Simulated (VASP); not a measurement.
# RbCaSe3: results and run times by method

The system is a crystal of composition RbCaSe3. A run at the HSE06 level (5 atoms, 2×2×2 k mesh) finished in 2.7 min in VASP, with 1 MPI rank on an Intel Xeon Platinum 8488C (Sapphire Rapids). Every run below took under five minutes.

Cell: 5 atoms, space group Pm-3m, edges of 5.099 Å, angles of 90°, 26.51 Å³ per atom. Single points, computed with VASP 6.6.1. Settings: no spin polarisation.

| Method | Basis | k mesh | Gap (eV) | Pressure (GPa) | Wall time | Hardware |
| --- | --- | --- | --- | --- | --- | --- |
| PBE | PAW (Ca_sv, Rb_sv, Se), 500 eV | 7×7×7 | none | 11.7 | 88 s | 1 MPI rank, AMD EPYC (Zen 3) |
| HSE06 | PAW (Ca_sv, Rb_sv, Se), 400 eV | 2×2×2 | none | 9.2 | 2.7 min | 1 MPI rank, Intel Xeon Platinum 8488C (Sapphire Rapids) |

No cost ratio is given, since the runs differ in hardware and settings. The time of HSE06 includes a first step with PBE, which took 11 s.

Each step of the HSE06 run was launched with `mpirun -np 1 vasp_std > vasp.out`.

Each time is the wall time of a single run on a host shared with other jobs, which makes it rough. The 2×2×2 mesh is coarse, and a denser one would cost more. The results hold for the settings shown, and need not be converged.
